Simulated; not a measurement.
# How long does HSE06 take for NaCd32S32?

The system is a supercell of composition NaCd32S32 with a charge of +1 per cell. A run at the HSE06 level (65 atoms, 1×1×1 shifted k mesh) needed 54 s, on one NVIDIA GB300 GPU and 8 threads of an Arm Neoverse V2.

Cell: 65 atoms, edges of 11.649 Å, angles of 90°, 24.32 Å³ per atom. Single point with forces, populations and analysis of states, computed with an electronic-structure code. Settings: plane waves to 420 eV with PAW; a 1×1×1 shifted k mesh; no spin polarisation; symmetry off. HSE06 took 54 s on one NVIDIA GB300 GPU and 8 threads of an Arm Neoverse V2. Result: gap 3.09 eV, largest force 0.081 eV/Å.

Starting cell: 65 atoms, edges of 11.649 Å, angles of 90°, 24.32 Å³ per atom. Its atoms' positions may differ from those above. Relaxation of the atoms, run with an electronic-structure code. Further output: populations. Settings: plane waves to 420 eV with PAW; a 1×1×1 shifted k mesh; no spin polarisation; symmetry off. PBEsol took 6.4 s on one NVIDIA GB300 GPU and 8 threads of an Arm Neoverse V2. Result: gap 1.98 eV.

The HSE06 run was launched with `dft run in.yaml --threads 8 --pin off --max-ram 118750MiB --runs-dir r --events-out ev --progress --plain --backend cuda --devices 0,`.

Each time is the wall time of a single run on a host shared with other jobs, which makes it rough. Other jobs may have used the GPU too. The times of the program are those of a development build of December 2026. Gaps lie between the cell's highest filled and lowest empty level on the k mesh. The results hold for the settings shown, and need not be converged.
